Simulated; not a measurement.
# Timings for C6H8NO: HF and r²SCAN

C6H8NO (SMILES C=Cc1coc[n+]1C) has 16 atoms, and is taken here with a charge of +1 and with spin multiplicity 1. A run at the r²SCAN-D4/def2-SVP level (152 basis functions) finished in 2.8 s, on 2 threads of an Intel Xeon at 2.7 GHz.

Neighbour distances: C–O 1.30 to 1.34 Å, C–N 1.32 to 1.44 Å, C–C 1.33 to 1.45 Å, C–H 1.07 to 1.09 Å. Single points, computed with an electronic-structure code. Hardware for each run: 2 threads of an Intel Xeon at 2.7 GHz.
- r²SCAN-D4 (def2-SVP, 152 functions; no search from other starts): 2.8 s; energy −362.66882 hartree
- HF (STO-3G, 48 functions): 0.55 s; energy −356.46179 hartree

No cost ratio is given, since the runs differ in settings.

The r²SCAN-D4/def2-SVP run was launched with `dft run input.yaml --threads 2 --pin off --max-ram 5220MiB --events-out events.jsonl --progress --plain --runs-dir runs`.

Each time is the wall time of a single run on a shared host, where other jobs can slow it. The times of the program are those of a development build of December 2026. Unless noted, its times include a search for a lower state from other starts. Results belong to these settings; their convergence is not shown here.
